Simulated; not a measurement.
# C2H6Cr: results and run times by method

C2H6Cr has 9 atoms, and is taken here as neutral and with spin multiplicity 3, which need not be its ground state. A run at the RPA@PBE/def2-TZVP level (143 basis functions) took 8.5 s, on 2 threads of an Intel Xeon 6975P-C (Granite Rapids), building on an earlier run.

Neighbour distances: Cr–C 1.99 Å, C–H 1.10 to 1.11 Å. Single points, run with an electronic-structure code. Settings: def2-TZVP (143 functions); unrestricted; no search from other starts; started from an earlier run. Hardware for each run: 2 threads of an Intel Xeon 6975P-C (Granite Rapids).

| Method | Energy (hartree) | Correlation energy (hartree) | Wall time | Notes |
| --- | --- | --- | --- | --- |
| BLYP-D4 | −1124.24832 | – | 6.0 s |  |
| PBE-D4 | −1123.89721 | – | 7.0 s |  |
| B97M-V | −1123.98104 | – | 24 s |  |
| r²SCAN-D4 | −1124.16583 | – | 10 s |  |
| HF | −1122.45231 | – | 6.0 s |  |
| B3LYP-D4 | −1124.27428 | – | 8.0 s |  |
| HSE06-D4 | −1123.90377 | – | 9.0 s |  |
| ωB97M-V | −1124.09413 | – | 36 s |  |
| PBE-QIDH | −1123.72917 | – | 9.5 s | 7 frozen orbitals |
| RPA@PBE | −1123.61198 | −1.24810 | 8.5 s | 7 frozen orbitals |

No ratio to PBE-D4 is drawn for the higher levels, because of a start from an earlier run. ⟨S²⟩ of the unrestricted determinant reaches 3.02, against 2.00 for a pure spin state.

The RPA@PBE run was launched with `dft run in.yaml --threads 2 --pin off --events-out ev --progress --plain --max-ram 4352MiB`.

Each time is the wall time of a single run on a host shared with other jobs, which makes it rough. The times of the program are those of a development build of December 2026. The results hold for the settings shown, and need not be converged.
